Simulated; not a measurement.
# What r²SCAN and HSE06 cost for NaZn47O48

The system is a supercell of composition NaZn47O48 with a charge of +1 per cell. A run at the HSE06 level (96 atoms, 1×1×1 shifted k mesh) took 56 s, on one NVIDIA GB300 GPU and 32 threads of an Arm Neoverse V2. Every run below took under five minutes.

Cell: 96 atoms, edges of 9.690, 11.189 and 10.429 Å, angles of 90°, 11.78 Å³ per atom. Single points with forces, populations and analysis of states, run with an electronic-structure code. Settings: a 1×1×1 shifted k mesh; no spin polarisation; symmetry off. Hardware for each run: one NVIDIA GB300 GPU and 32 threads of an Arm Neoverse V2.
- r²SCAN (plane waves to 500 eV with PAW): 6.8 s; gap 0.07 eV, largest force 0.039 eV/Å
- HSE06 (plane waves to 420 eV with PAW): 56 s; gap 0.28 eV, largest force 0.082 eV/Å

No ratio is drawn from the two times, since the runs differ in settings. At one k point in this cell, the results of HSE06 may be off.

Starting cell: 96 atoms, edges of 9.690, 11.189 and 10.429 Å, angles of 90°, 11.78 Å³ per atom. Its atoms' positions may differ from those above. Relaxation of the atoms, run with an electronic-structure code. Further output: populations and analysis of states. Settings: plane waves to 420 eV with PAW; a 1×1×1 shifted k mesh; no spin polarisation; symmetry off. HSE06 took 79 s on one NVIDIA GB300 GPU and 32 threads of an Arm Neoverse V2. Result: gap 0.28 eV.

At one k point in this cell, the results of HSE06 may be off.

The HSE06 (single point) run was launched with `dft run in.yaml --threads 32 --pin off --max-ram 171000MiB --runs-dir r --events-out ev --progress --plain --backend cuda --devices 0,`.

Times are wall-clock times, each measured once on a host shared with other jobs, which makes it rough. Other jobs may have used the GPU too. The times of the program are those of a development build of December 2026. Gaps lie between the cell's highest filled and lowest empty level on the k mesh. Results belong to these settings; their convergence is not shown here.
